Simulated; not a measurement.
Timings for GeSiNH3Cl: HF and r²SCAN

GeSiNH3Cl (SMILES N=[SiH][GeH][Cl]) has 7 atoms, and is taken here as neutral and with spin multiplicity 2. A run at the r²SCAN-D4/def2-SVP level (97 basis functions) finished in 3.9 s, on 2 threads of an Arm Neoverse V2.

Neighbour distances include: Ge–Cl 2.17 Å, Ge–Si 2.48 Å, Si–N 1.62 Å, Ge–H 1.64 Å. Single points, computed with an electronic-structure code. Settings: unrestricted. Hardware for each run: 2 threads of an Arm Neoverse V2.

Method     Basis                    Energy (hartree)  Wall time  Notes
r²SCAN-D4  def2-SVP (97 functions)  −2882.59536       3.9 s      no search from other starts
HF         STO-3G (44 functions)    −2847.36440       1.3 s

No ratio is drawn from the two times, since the runs differ in settings. ⟨S²⟩ of the unrestricted determinant reaches 1.28, against 0.75 for a pure spin state.

The r²SCAN-D4/def2-SVP run was launched with:
    dft run input.yaml --threads 2 --pin off --max-ram 4350MiB --events-out events.jsonl --progress --plain --runs-dir runs

Times are wall-clock times, each measured once on a shared host, where other jobs can slow it. The program was a development build of December 2026, and later builds may differ in speed. Unless noted, its times include a search for a lower state from other starts. Results belong to these settings; their convergence is not shown here.
